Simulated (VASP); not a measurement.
# As8O11F: results and run times by method

The system is a supercell of composition As8O11F. A run at the r²SCAN level (20 atoms, 3×3×3 k mesh) took 13 min in VASP, with 4 MPI ranks on an Intel Xeon Platinum 8375C (Ice Lake).

Cell: 20 atoms, edges of 7.830 Å, angles of 60°, 16.97 Å³ per atom. Single points with forces, stress and populations, computed with VASP 6.6.1. Settings: plane waves to 520 eV with PAW (As, F, O); a 3×3×3 k mesh; spin-polarised.
- PBE: 16 min with 1 MPI rank on an Intel Xeon (Emerald Rapids); no gap, pressure 2.6 GPa, largest force 0.302 eV/Å, net moment 0.00 μB
- r²SCAN (also field gradients): 13 min with 4 MPI ranks on an Intel Xeon Platinum 8375C (Ice Lake); no gap, pressure −2.4 GPa, largest force 0.530 eV/Å, net moment 0.04 μB

No cost ratio is given, since the runs differ in hardware and settings. The time of r²SCAN includes a first step with PBE, which took 3.0 min.

Each step of the r²SCAN run was launched with `mpirun -np 4 vasp_std > vasp.out`.

Times are wall-clock times, each measured once on a shared host, where other jobs can slow it. Results belong to these settings; their convergence is not shown here.
